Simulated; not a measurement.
# CH3ClInN at 11 levels of theory: results, times and hardware

CH3ClInN has 7 atoms, and is taken here as neutral and with spin multiplicity 1. A run at the CCSD(T)/def2-TZVPP level (196 basis functions) took 1.9 min, on 2 threads of an Arm Neoverse V1. Every run below took under five minutes.

Neighbour distances include: In–Cl 2.48 Å, In–N 2.61 Å, C–N 1.26 Å, N–H 1.02 Å. Single points, computed with an electronic-structure code. Settings: core potential. Each one ran with 2 threads of an Arm Neoverse V1.

| Method | Basis | Energy (hartree) | Correlation energy (hartree) | HOMO–LUMO gap (eV) | Dipole (D) | Wall time | Notes |
| --- | --- | --- | --- | --- | --- | --- | --- |
| BLYP-D4 | def2-TZVPP (196 functions) | −745.05855 | – | 2.71 | – | 2.6 s |  |
| revPBE-D4 | def2-TZVPP (196 functions) | −745.07280 | – | 2.71 | – | 2.4 s |  |
| B97M-V | def2-TZVPP (196 functions) | −744.98790 | – | 3.03 | – | 14 s |  |
| r²SCAN-D4 | def2-TZVPP (196 functions) | −745.09851 | – | 3.11 | 5.51 | 6.0 s | also forces |
| HSE06-D4 | def2-TZVPP (196 functions) | −744.83854 | – | 3.89 | – | 4.2 s |  |
| PBE0-D4 | def2-TZVPP (196 functions) | −744.85281 | – | 4.66 | – | 3.8 s |  |
| ωB97X-V | def2-TZVPP (196 functions) | −744.98896 | – | 8.73 | – | 11 s |  |
| B2PLYP | def2-TZVPP (196 functions) | −744.69586 | – | – | – | 7.0 s | 11 frozen orbitals |
| MP2 | def2-QZVPP (356 functions) | −743.97841 | −1.06491 | – | – | 19 s | 11 frozen orbitals |
| RPA@PBE | def2-TZVPP (196 functions) | −744.12773 | −1.28402 | – | – | 11 s | 11 frozen orbitals |
| CCSD(T) | def2-TZVPP (196 functions) | −743.78327 | −0.88802 | – | – | 1.9 min | 11 frozen orbitals |

On like hardware and at like settings, B2PLYP/def2-TZVPP took about 2.7 times as long as BLYP-D4/def2-TZVPP, RPA@PBE/def2-TZVPP about 4.0 times and CCSD(T)/def2-TZVPP about 43 times. No ratio to BLYP-D4/def2-TZVPP is drawn for r²SCAN-D4/def2-TZVPP or MP2/def2-QZVPP, since the runs differ in settings.

The CCSD(T)/def2-TZVPP run was launched with `dft run in.yaml --threads 2 --pin off --events-out ev --progress --plain --max-ram 4352MiB`.

Each time is the wall time of a single run on a host shared with other jobs, which makes it rough. The program was a development build of December 2026, and later builds may differ in speed. Unless noted, its times include a search for a lower state from other starts. Results belong to these settings; their convergence is not shown here.
